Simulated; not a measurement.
# Timings for Nb2Si2SO12: PBE and r²SCAN

The system is a periodic cell of composition Nb2Si2SO12. A run at the r²SCAN level (34 atoms, 3×3×3 k mesh) finished in 6.4 min, on 1 thread of an Arm Neoverse V1.

Cell: 34 atoms, space group Cc, edges of 8.935, 8.935 and 9.284 Å, angles of 119.3°, 119.3° and 59.9°, 15.56 Å³ per atom. Single points with forces, stress, populations and field gradients, computed with an electronic-structure code. Settings: a 3×3×3 k mesh; no spin polarisation. Each one ran with 1 thread of an Arm Neoverse V1.

| Method | Basis | Gap (eV) | Pressure (GPa) | Largest force (eV/Å) | Wall time | Notes |
| --- | --- | --- | --- | --- | --- | --- |
| PBE | PAW, 420 eV | 3.13 | −2.2 | 0.608 | 3.4 min | also fields on a grid |
| r²SCAN | PAW, 500 eV | 3.49 | −6.4 | 0.638 | 6.4 min |  |

No ratio is drawn from the two times, since the runs differ in settings. The forces show that the atoms are well away from equilibrium.

The r²SCAN run was launched with `dft run input.yaml --threads 1 --pin off --max-ram 2560MiB --backend cpu --events-out ev --progress --plain --runs-dir out`.

Times are wall-clock times, each measured once on a host shared with other jobs, which makes it rough. The times of the program are those of a development build of December 2026. Gaps are read on the k mesh, which can miss the band edges. The results hold for the settings shown, and need not be converged.
